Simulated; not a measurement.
# C2H10GeOSi at 2 levels of theory: results, times and hardware

C2H10GeOSi (SMILES C[SiH2][O][GeH2][CH3]) has 15 atoms, and is taken here as neutral and with spin multiplicity 3, which need not be its ground state. A run at the PBE0/def2-SVPD level (205 basis functions) took 30 s, on 4 threads of an Arm Neoverse V1.

Neighbour distances include: Ge–O 1.79 Å, Ge–C 1.94 Å, Si–O 1.66 Å, Si–C 1.87 Å. Single point, computed with an electronic-structure code. Settings: def2-SVPD (205 functions); unrestricted. PBE0 took 30 s on 4 threads of an Arm Neoverse V1. Result: energy −2522.75066 hartree.

Another geometry was used too. Neighbour distances include: Ge–O 1.74 Å, Ge–C 1.97 Å, Si–O 1.62 Å, Si–C 1.89 Å. Single point, computed with an electronic-structure code. Settings: def2-SVP (142 functions); unrestricted; no search from other starts. r²SCAN-D4 took 5.4 s on 4 threads of an Arm Neoverse V1. Result: energy −2523.17503 hartree.

The PBE0/def2-SVPD run was launched with `dft run input.yaml --threads 4 --pin off --max-ram 7830MiB --events-out events.jsonl --progress --plain --runs-dir runs`.

Each time is the wall time of a single run on a shared host, where other jobs can slow it. The program was a development build of December 2026, and later builds may differ in speed. Unless noted, its times include a search for a lower state from other starts. Results belong to these settings; their convergence is not shown here.
